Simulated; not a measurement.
# Rb2MgF4 at 2 levels of theory: results, times and hardware

The system is a periodic cell of composition Rb2MgF4. A relaxation of cell and atoms at the r²SCAN+rVV10 level (7 atoms, 4×8×4 k mesh) took 94 s, on 4 threads of an Arm Neoverse V1. Every run below took under five minutes.

Starting cell: 7 atoms, edges of 6.788, 3.264 and 6.509 Å, angles of 90°, 90.1° and 90°, 20.60 Å³ per atom. Relaxation of cell and atoms, run with an electronic-structure code. Settings: plane waves to 500 eV with PAW; a 4×8×4 k mesh; no spin polarisation. r²SCAN+rVV10 took 94 s on 4 threads of an Arm Neoverse V1. Result: relaxed volume 20.46 Å³/atom, gap 5.61 eV.

Starting cell: 7 atoms, space group Pm, edges of 5.614, 3.334 and 6.019 Å, angles of 90°, 90.3° and 90°, 16.09 Å³ per atom. Relaxation of cell and atoms, run with an electronic-structure code. Settings: plane waves to 420 eV with PAW; a 4×6×4 k mesh; no spin polarisation. PBEsol took 2.5 min on 4 threads of an Arm Neoverse V1. Result: relaxed volume 20.60 Å³/atom, gap 5.09 eV.

The r²SCAN+rVV10 run was launched with `dft run input.yaml --threads 4 --pin off --max-ram 4608MiB --backend cpu --events-out ev --progress --plain --runs-dir out`.

Times are wall-clock times, each measured once on a shared host, where other jobs can slow it. The times of the program are those of a development build of December 2026. Gaps are read on the k mesh, which can miss the band edges. The results hold for the settings shown, and need not be converged.
